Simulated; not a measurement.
# Timings for CH3ClFISi: ωB97 and B2GP-PLYP

CH3ClFISi has 8 atoms, and is taken here with a charge of +1 and with spin multiplicity 2. A run at the B2GP-PLYP/def2-SVPD level (153 basis functions) took 22 s, on 4 threads of an Intel Xeon Platinum 8488C (Sapphire Rapids). Every run below took under a minute.

Neighbour distances include: Si–I 2.20 Å, Si–Cl 1.92 Å, Si–F 1.39 Å, Si–C 1.61 Å. No bond of normal length joins CHClFISi, H and H, which come within 1.43 Å. The geometry need not be a minimum. Single point with forces, computed with an electronic-structure code. Settings: x2c-TZVPPall (248 functions); unrestricted. ωB97 took 16 s on 4 threads of an Intel Xeon Platinum 8488C (Sapphire Rapids). Result: energy −8007.62334 hartree.

Another geometry was used too. Neighbour distances include: Si–I 2.54 Å, Si–Cl 1.89 Å, Si–F 1.39 Å, Si–C 1.67 Å. The geometry need not be a minimum. Single point with forces, computed with an electronic-structure code. Settings: def2-SVPD (153 functions); unrestricted; core potential. B2GP-PLYP (16 frozen orbitals) took 22 s on 4 threads of an Intel Xeon Platinum 8488C (Sapphire Rapids). Result: energy −1185.65149 hartree.

The B2GP-PLYP/def2-SVPD run was launched with `dft run in.yaml --threads 4 --pin off --events-out ev --progress --plain --max-ram 10444MiB`.

Each time is the wall time of a single run on a shared host, where other jobs can slow it. The program was a development build of December 2026, and later builds may differ in speed. Unless noted, its times include a search for a lower state from other starts. The results hold for the settings shown, and need not be converged.
